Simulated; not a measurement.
# The cost of calculations on CHAlBP

CHAlBP (SMILES [CH+]1[B]2[P][Al]12) has 5 atoms, and is taken here with a charge of +1 and with spin multiplicity 2. A run at the r²SCAN-D4/def2-SVP level (69 basis functions) took 3.6 s, on 1 thread of an Intel Xeon 6975P-C (Granite Rapids).

Neighbour distances include: Al–P 2.43 Å, B–P 1.81 Å, Al–C 2.04 Å, Al–B 2.27 Å. Single points, computed with an electronic-structure code. Settings: unrestricted. Hardware for each run: 1 thread of an Intel Xeon 6975P-C (Granite Rapids).
- r²SCAN-D4 (def2-SVP, 69 functions; no search from other starts): 3.6 s; energy −646.63608 hartree
- HF (STO-3G, 29 functions): 0.80 s; energy −638.01956 hartree

No ratio is drawn from the two times, since the runs differ in settings. ⟨S²⟩ of the unrestricted determinant reaches 1.49, against 0.75 for a pure spin state.

The r²SCAN-D4/def2-SVP run was launched with `dft run input.yaml --threads 1 --pin off --max-ram 2610MiB --events-out events.jsonl --progress --plain --runs-dir runs`.

Times are wall-clock times, each measured once on a host shared with other jobs, which makes it rough. The program was a development build of December 2026, and later builds may differ in speed. Unless noted, its times include a search for a lower state from other starts. Results belong to these settings; their convergence is not shown here.
